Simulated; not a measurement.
# Timings for PrNi2Sn2: PBE and r²SCAN

The system is a crystal of composition PrNi2Sn2. A run at the r²SCAN level (5 atoms, 5×5×6 k mesh) took 54 s, on 2 threads of an Intel Xeon at 2.7 GHz.

Cell: 5 atoms, space group I4/mmm, edges of 5.955 Å, angles of 136.3°, 136.3° and 63.5°, 19.87 Å³ per atom. Single points with forces and stress, run with an electronic-structure code.
- PBE (plane waves to 420 eV with PAW; 9×9×9 mesh; spin-polarised): 5.9 min on 2 threads of an Arm Neoverse V1; no gap, pressure 4.1 GPa, net moment 2.14 μB
- r²SCAN (plane waves to 500 eV with PAW; 5×5×6 mesh; no spin polarisation): 54 s on 2 threads of an Intel Xeon at 2.7 GHz; no gap, pressure 0.5 GPa, largest force 3.036 eV/Å

No ratio is drawn from the two times, since the runs differ in hardware and settings. The forces show that the atoms are well away from equilibrium.

The r²SCAN run was launched with `dft run input.yaml --threads 2 --pin off --max-ram 5120MiB --backend cpu --events-out ev --progress --plain --runs-dir out`.

Times are wall-clock times, each measured once on a shared host, where other jobs can slow it. The times of the program are those of a development build of December 2026. With spin, its times can include a search for a lower state. Some runs may not have reached the lowest state. Results belong to these settings; their convergence is not shown here.
